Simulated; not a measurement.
# What r²SCAN and PBE0 cost for AlGeSiH7

AlGeSiH7 (SMILES [AlH2][GeH2][SiH3]) has 10 atoms, and is taken here as neutral and with spin multiplicity 3, which need not be its ground state. A run at the PBE0/def2-TZVPD level (203 basis functions) finished in 20 s, on 2 threads of an Intel Xeon Platinum 8259CL (Cascade Lake).

Neighbour distances include: Ge–Si 2.39 Å, Al–Ge 2.47 Å, Ge–H 1.55 Å, Si–H 1.49 to 1.50 Å. Single point, run with an electronic-structure code. Settings: def2-TZVPD (203 functions); unrestricted. PBE0 took 20 s on 2 threads of an Intel Xeon Platinum 8259CL (Cascade Lake). Result: energy −2612.49636 hartree.

Another geometry was used too. Neighbour distances include: Ge–Si 2.37 Å, Al–Ge 2.41 Å, Ge–H 1.55 to 1.56 Å, Si–H 1.46 to 1.47 Å. Single point, computed with an electronic-structure code. Settings: def2-SVP (103 functions); unrestricted; no search from other starts. r²SCAN-D4 took 3.6 s on 2 threads of an Intel Xeon Platinum 8259CL (Cascade Lake). Result: energy −2612.45983 hartree.

The PBE0/def2-TZVPD run was launched with `dft run input.yaml --threads 2 --pin off --max-ram 4350MiB --events-out events.jsonl --progress --plain --runs-dir runs`.

Each time is the wall time of a single run on a shared host, where other jobs can slow it. The program was a development build of December 2026, and later builds may differ in speed. Unless noted, its times include a search for a lower state from other starts. The results hold for the settings shown, and need not be converged.
